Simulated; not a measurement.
# What r²SCAN and HSE06 cost for TiAl31N32

The system is a supercell of composition TiAl31N32 with a charge of −1 per cell. A run at the HSE06 level (64 atoms, 1×1×1 shifted k mesh) took 2.2 min, on 7 threads of an Arm Neoverse V2. Every run below took under five minutes.

Cell: 64 atoms, edges of 8.755 Å, angles of 90°, 10.49 Å³ per atom. Single points with forces, populations and analysis of states, run with an electronic-structure code. Settings: a 1×1×1 shifted k mesh; no spin polarisation; symmetry off. Each run used 7 threads of an Arm Neoverse V2.

| Method | Basis | Gap (eV) | Largest force (eV/Å) | Wall time |
| --- | --- | --- | --- | --- |
| r²SCAN | PAW, 500 eV | 0.24 | 0.675 | 19 s |
| HSE06 | PAW, 420 eV | 0.76 | 0.743 | 2.2 min |

No ratio is drawn from the two times, since the runs differ in settings. The forces show that the atoms are well away from equilibrium.

The HSE06 run was launched with `dft run in.yaml --threads 7 --pin off --max-ram 13300MiB --runs-dir r --events-out ev --progress --plain`.

Times are wall-clock times, each measured once on a host shared with other jobs, which makes it rough. The times of the program are those of a development build of December 2026. Gaps lie between the cell's highest filled and lowest empty level on the k mesh. The 1×1×1 mesh is coarse, and a denser one would cost more. Results belong to these settings; their convergence is not shown here.
